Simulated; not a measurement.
# Timings for C5H8OS: r²SCAN, CCSD(T) and more

C5H8OS (SMILES O=CC1CCSC1) has 15 atoms, and is taken here as neutral and with spin multiplicity 1. A run at the CCSD(T)/def2-SVP level (142 basis functions) finished in 22 s, on 4 threads of an Arm Neoverse V2.

Neighbour distances: C–S 1.85 Å, C–O 1.20 Å, C–C 1.52 to 1.55 Å, C–H 1.10 to 1.12 Å. Single points, computed with an electronic-structure code. Each run used 4 threads of an Arm Neoverse V2.
- MP2 (def2-TZVPP, 340 functions; 11 frozen orbitals): 7.5 s; energy −667.73132 hartree, correlation energy −1.23646 hartree
- CCSD(T) (def2-SVP, 142 functions; 11 frozen orbitals): 22 s; energy −667.14861 hartree, correlation energy −1.09739 hartree

No cost ratio is given, since the runs differ in settings.

Another geometry was used too. Neighbour distances: C–S 1.83 Å, C–O 1.20 Å, C–C 1.51 to 1.54 Å, C–H 1.09 to 1.11 Å. Single point, run with an electronic-structure code. Settings: def2-SVP (142 functions); no search from other starts. r²SCAN-D4 took 1.6 s on 4 threads of an Arm Neoverse V2. Result: energy −668.24373 hartree.

The CCSD(T)/def2-SVP run was launched with `dft run input.yaml --threads 4 --pin off --max-ram 7830MiB --events-out events.jsonl --progress --plain --runs-dir runs`.

Each time is the wall time of a single run on a shared host, where other jobs can slow it. The program was a development build of December 2026, and later builds may differ in speed. Unless noted, its times include a search for a lower state from other starts. Results belong to these settings; their convergence is not shown here.
